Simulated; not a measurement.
# How long does PBE0 take for CH6AlSi?

CH6AlSi (SMILES [CH2+][AlH][SiH3]) has 9 atoms, and is taken here with a charge of +1 and with spin multiplicity 1. A geometry optimisation at the PBE0-D4/def2-TZVP level (141 basis functions) took 58 s, on 2 threads of an Arm Neoverse V2. Every run below took under a minute.

Neighbour distances at the start include: Al–Si 2.77 Å, Al–C 1.91 Å, Si–H 1.47 to 1.48 Å, Al–H 1.60 Å. Geometry optimisation, computed with an electronic-structure code. Settings: def2-TZVP (141 functions). PBE0-D4 took 58 s on 2 threads of an Arm Neoverse V2. Result: energy −573.10328 hartree.

Neighbour distances at the start include: Al–Si 2.55 Å, Al–C 1.92 Å, Si–H 1.42 to 1.49 Å, Al–H 1.57 Å. Geometry optimisation, run with an electronic-structure code. Settings: def2-SVP (80 functions). PBE-D4 took 27 s on 2 threads of an Arm Neoverse V2. Result: energy −572.79488 hartree.

The PBE0-D4/def2-TZVP run was launched with `dft run in.yaml --threads 2 --pin off --events-out ev --progress --plain --max-ram 4352MiB`.

Times are wall-clock times, each measured once on a host shared with other jobs, which makes it rough. The times of the program are those of a development build of December 2026. Unless noted, its times include a search for a lower state from other starts. Results belong to these settings; their convergence is not shown here.
